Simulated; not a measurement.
Timings for C3H7LiSn: HF and r²SCAN

C3H7LiSn has 12 atoms, and is taken here as neutral and with spin multiplicity 1. A run at the r²SCAN-D4/def2-SVP level (112 basis functions) finished in 2.8 s, on 2 threads of an Arm Neoverse V1.

Neighbour distances include: Sn–C 2.02 Å, Li–Sn 2.97 Å, C–C 1.51 to 1.52 Å, Li–C 2.23 to 2.54 Å. Single points, computed with an electronic-structure code. Hardware for each run: 2 threads of an Arm Neoverse V1.

Method     Basis                     Energy (hartree)  Wall time  Notes
r²SCAN-D4  def2-SVP (112 functions)  −340.15449        2.8 s      no search from other starts; core potential
HF         STO-3G (54 functions)     −6086.83780       0.56 s

No cost ratio is given, since the runs differ in settings.

The r²SCAN-D4/def2-SVP run was launched with:
    dft run input.yaml --threads 2 --pin off --max-ram 4350MiB --events-out events.jsonl --progress --plain --runs-dir runs

Times are wall-clock times, each measured once on a shared host, where other jobs can slow it. The program was a development build of December 2026, and later builds may differ in speed. Unless noted, its times include a search for a lower state from other starts. The results hold for the settings shown, and need not be converged.
